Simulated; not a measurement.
Timings for ZnSi2NH5S: HSE06 and PBE0-DH

ZnSi2NH5S has 10 atoms, and is taken here with a charge of −1 and with spin multiplicity 2. A run at the PBE0-DH/def2-SVPD level (169 basis functions) needed 13 s, on 4 threads of an Arm Neoverse V2. Every run below took under a minute.

Neighbour distances include: Zn–S 2.26 Å, Zn–Si 2.39 to 2.85 Å, Si–S 2.12 Å, Si–Si 2.41 Å. Single point, run with an electronic-structure code. Settings: def2-SVPD (169 functions); unrestricted. PBE0-DH (21 frozen orbitals) took 13 s on 4 threads of an Arm Neoverse V2. Result: energy −2812.98057 hartree.

Another geometry was used too. Neighbour distances include: Zn–S 2.30 Å, Zn–Si 2.51 Å, Si–S 2.05 Å, Si–Si 2.59 Å. The geometry need not be a minimum. Single point, run with an electronic-structure code. Settings: aug-cc-pVDZ (208 functions); unrestricted. HSE06-D4 took 20 s on 4 threads of an Arm Neoverse V2. Result: energy −2813.71379 hartree.

The PBE0-DH/def2-SVPD run was launched with:
    dft run in.yaml --threads 4 --pin off --events-out ev --progress --plain --max-ram 10444MiB

Each time is the wall time of a single run on a host shared with other jobs, which makes it rough. The program was a development build of December 2026, and later builds may differ in speed. Unless noted, its times include a search for a lower state from other starts. The results hold for the settings shown, and need not be converged.
